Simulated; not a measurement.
# C2H8AlNS at 10 levels of theory: results, times and hardware

C2H8AlNS (SMILES C[N](C)[AlH][SH]) has 13 atoms, and is taken here as neutral and with spin multiplicity 1. A run at the CCSD(T)/def2-TZVPP level (289 basis functions) finished in 7.0 s, on one NVIDIA H100 GPU and 2 threads of an AMD EPYC 7R13 (Zen 3). Every run below took under a minute.

Neighbour distances include: Al–S 2.19 Å, Al–N 1.77 Å, C–N 1.44 to 1.45 Å, S–H 1.34 Å. Single points, run with an electronic-structure code.

| Method | Basis | Energy (hartree) | Correlation energy (hartree) | HOMO–LUMO gap (eV) | Dipole (D) | Wall time | Hardware | Notes |
| --- | --- | --- | --- | --- | --- | --- | --- | --- |
| LDA | def2-TZVPP (289 functions) | −772.88832 | – | 4.07 | – | 14 s | 1 × NVIDIA H100 + 2 threads, AMD EPYC 7R13 (Zen 3) |  |
| BLYP-D4 | def2-TZVPP (289 functions) | −776.48668 | – | 4.16 | – | 9.5 s | 1 × NVIDIA H100 + 2 threads, AMD EPYC 7R13 (Zen 3) |  |
| B97M-V | def2-TZVPP (289 functions) | −776.37177 | – | 4.64 | – | 12 s | 1 × NVIDIA H100 + 2 threads, AMD EPYC 7R13 (Zen 3) |  |
| r²SCAN-D4 | def2-TZVPP (289 functions) | −776.40080 | – | 4.69 | 2.19 | 13 s | 1 × NVIDIA H100 + 2 threads, AMD EPYC 7R13 (Zen 3) | also forces |
| HSE06-D4 | def2-TZVPP (289 functions) | −776.10238 | – | 5.36 | – | 5.5 s | 1 × NVIDIA H100 + 2 threads, AMD EPYC 7R13 (Zen 3) |  |
| LC-ωPBE | def2-TZVPP (289 functions) | −776.25581 | – | 10.81 | – | 5.5 s | 1 × NVIDIA H100 + 2 threads, AMD EPYC 7R13 (Zen 3) |  |
| PBE0-D4 | def2-TZVPP (289 functions) | −776.12452 | – | 6.13 | – | 16 s | 1 × NVIDIA H100 + 2 threads, AMD EPYC 7R13 (Zen 3) |  |
| PBE-QIDH | def2-TZVPP (289 functions) | −775.92620 | – | – | – | 10 s | 1 × NVIDIA H100 + 2 threads, AMD EPYC 7R13 (Zen 3) | 13 frozen orbitals |
| MP2 | def2-QZVPP (551 functions) | −775.33420 | −0.88108 | – | – | 11 s | 1 × NVIDIA H100 + 2 threads, AMD EPYC 7R13 (Zen 3) | 13 frozen orbitals |
| CCSD(T) | def2-SVP (118 functions) | −774.79207 | −0.73722 | – | – | 18 s | 2 threads, AMD EPYC 7R13 (Zen 3) | 13 frozen orbitals |
| CCSD(T) | def2-TZVPP (289 functions) | −775.34315 | −0.91505 | – | – | 7.0 s | 1 × NVIDIA H100 + 2 threads, AMD EPYC 7R13 (Zen 3) | 13 frozen orbitals |

No ratio to LDA/def2-TZVPP is drawn for the higher levels, because of different hardware or settings or a GPU on a shared host. A busy host probably lengthened several of these runs.

The CCSD(T)/def2-TZVPP run was launched with `dft run in.yaml --threads 2 --pin off --events-out ev --progress --plain --max-ram 32768MiB --backend cuda --devices 0, --max-vram 18GiB`.

Each time is the wall time of a single run on a shared host, where other jobs can slow it. Other jobs may have used the GPU too. The program was a development build of December 2026, and later builds may differ in speed. Unless noted, its times include a search for a lower state from other starts. Results belong to these settings; their convergence is not shown here.
